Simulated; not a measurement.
What r²SCAN and PBE0 cost for C4H8GaNO

C4H8GaNO (SMILES [NH3+][GaH2-][c]1ccco1) has 15 atoms, and is taken here as neutral and with spin multiplicity 3, which need not be its ground state. A run at the PBE0/def2-SVPD level (225 basis functions) finished in 46 s, on 4 threads of an Arm Neoverse N1.

Neighbour distances include: Ga–N 2.15 Å, Ga–C 2.00 Å, C–O 1.36 to 1.39 Å, C–C 1.36 to 1.44 Å. Single point, run with an electronic-structure code. Settings: def2-SVPD (225 functions); unrestricted. PBE0 took 46 s on 4 threads of an Arm Neoverse N1. Result: energy −2210.89595 hartree.

Another geometry was used too. Neighbour distances include: Ga–N 2.15 Å, Ga–C 1.98 Å, C–O 1.34 to 1.38 Å, C–C 1.36 to 1.42 Å. Single point, run with an electronic-structure code. Settings: def2-SVP (156 functions); unrestricted; no search from other starts. r²SCAN-D4 took 11 s on 4 threads of an Arm Neoverse N1. Result: energy −2211.28658 hartree.

The PBE0/def2-SVPD run was launched with:
    dft run input.yaml --threads 4 --pin off --max-ram 7830MiB --events-out events.jsonl --progress --plain --runs-dir runs

Times are wall-clock times, each measured once on a host shared with other jobs, which makes it rough. The times of the program are those of a development build of December 2026. Unless noted, its times include a search for a lower state from other starts. Results belong to these settings; their convergence is not shown here.
